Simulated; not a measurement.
# The cost of calculations on CH6Ge2S

CH6Ge2S has 10 atoms, and is taken here as neutral and with spin multiplicity 1. A run at the r²SCAN-D4/def2-SVP level (126 basis functions) took 7.2 s, on 2 threads of an AMD EPYC (Zen 3).

Neighbour distances include: Ge–S 2.25 Å, Ge–C 2.06 Å, Ge–H 1.61 to 1.65 Å, S–H 1.32 Å. No bond of normal length joins CH4GeS and GeH2, which come within 2.46 Å. Single points, computed with an electronic-structure code. Each one ran with 2 threads of an AMD EPYC (Zen 3).
- r²SCAN-D4 (def2-SVP, 126 functions; no search from other starts): 7.2 s; energy −4593.12740 hartree
- HF (STO-3G, 56 functions): 1.9 s; energy −4537.46141 hartree

No cost ratio is given, since the runs differ in settings.

The r²SCAN-D4/def2-SVP run was launched with `dft run input.yaml --threads 2 --pin off --max-ram 4350MiB --events-out events.jsonl --progress --plain --runs-dir runs`.

Times are wall-clock times, each measured once on a host shared with other jobs, which makes it rough. The times of the program are those of a development build of December 2026. Unless noted, its times include a search for a lower state from other starts. The results hold for the settings shown, and need not be converged.
